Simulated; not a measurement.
# What B97M-V and PBE0 cost for WCl2F4

WCl2F4 has 7 atoms, and is taken here with a charge of −1 and with spin multiplicity 2. A run at the PBE0/def2-SVPD level (181 basis functions) finished in 4.2 s, on 2 threads of an AMD EPYC 9B45 (Zen 5).

Neighbour distances: W–Cl 2.27 Å, W–F 1.84 to 1.85 Å. Single point, run with an electronic-structure code. Settings: def2-SVPD (181 functions); unrestricted; no search from other starts; core potential. PBE0 took 4.2 s on 2 threads of an AMD EPYC 9B45 (Zen 5). Result: energy −1385.99046 hartree.

Another geometry was used too. Neighbour distances: W–Cl 2.26 Å, W–F 1.84 to 1.85 Å. Single point with forces, computed with an electronic-structure code. Settings: def2-SVP (124 functions); unrestricted; core potential. B97M-V took 14 s on 8 threads of an Arm Neoverse V1. Result: energy −1386.24412 hartree.

The PBE0/def2-SVPD run was launched with `dft run input.yaml --threads 2 --pin off --max-ram 5220MiB --events-out events.jsonl --progress --plain --runs-dir runs`.

Each time is the wall time of a single run on a host shared with other jobs, which makes it rough. The program was a development build of December 2026, and later builds may differ in speed. Unless noted, its times include a search for a lower state from other starts. Results belong to these settings; their convergence is not shown here.
